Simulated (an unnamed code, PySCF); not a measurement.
# The cost of calculations on C4H6BCl

C4H6BCl (SMILES ClB1CC=CC1) has 12 atoms, and is taken here as neutral and with spin multiplicity 1. A run at the CCSD(T)/def2-SVP level (118 basis functions) took 16 s in the unnamed code, on 2 threads of an Arm Neoverse V1.

Neighbour distances: B–Cl 1.76 Å, C–C 1.34 to 1.52 Å, B–C 1.58 Å, C–H 1.09 to 1.11 Å. Single points, computed with the unnamed code. Hardware for each run: 2 threads of an Arm Neoverse V1.

| Method | Basis | Energy (hartree) | Correlation energy (hartree) | Wall time | Notes |
| --- | --- | --- | --- | --- | --- |
| MP2 | def2-TZVPP (281 functions) | −640.19210 | −0.93348 | 9.0 s | 10 frozen orbitals |
| CCSD(T) | def2-SVP (118 functions) | −639.74345 | −0.83345 | 16 s | 10 frozen orbitals |

No ratio is drawn from the two times, since the runs differ in settings.

Another geometry was used too. Neighbour distances: B–Cl 1.70 Å, C–C 1.32 to 1.50 Å, B–C 1.59 Å, C–H 1.08 to 1.09 Å. NMR calculation with field gradients, computed with PySCF 2.14.0 (with in-house routines). Settings: pcSseg-1 (139 functions); density fitting; PBE0. Result: mean C shielding 98.3 ppm, mean H shielding 28.21 ppm, HOMO–LUMO gap 6.20 eV.

Another geometry was used too. Neighbour distances: B–Cl 1.70 Å, C–C 1.32 to 1.51 Å, B–C 1.59 Å, C–H 1.08 to 1.09 Å. Single point, computed with the unnamed code. Settings: def2-SVP (118 functions); no search from other starts. r²SCAN-D4 took 2.6 s on 2 threads of an Arm Neoverse V1. Result: energy −640.69686 hartree.

The CCSD(T)/def2-SVP run was launched with `dft run input.yaml --threads 2 --pin off --max-ram 4350MiB --events-out events.jsonl --progress --plain --runs-dir runs`.

Each time is the wall time of a single run on a host shared with other jobs, which makes it rough. The times of the unnamed code are those of a development build of December 2026. Unless noted, its times include a search for a lower state from other starts. The results hold for the settings shown, and need not be converged.
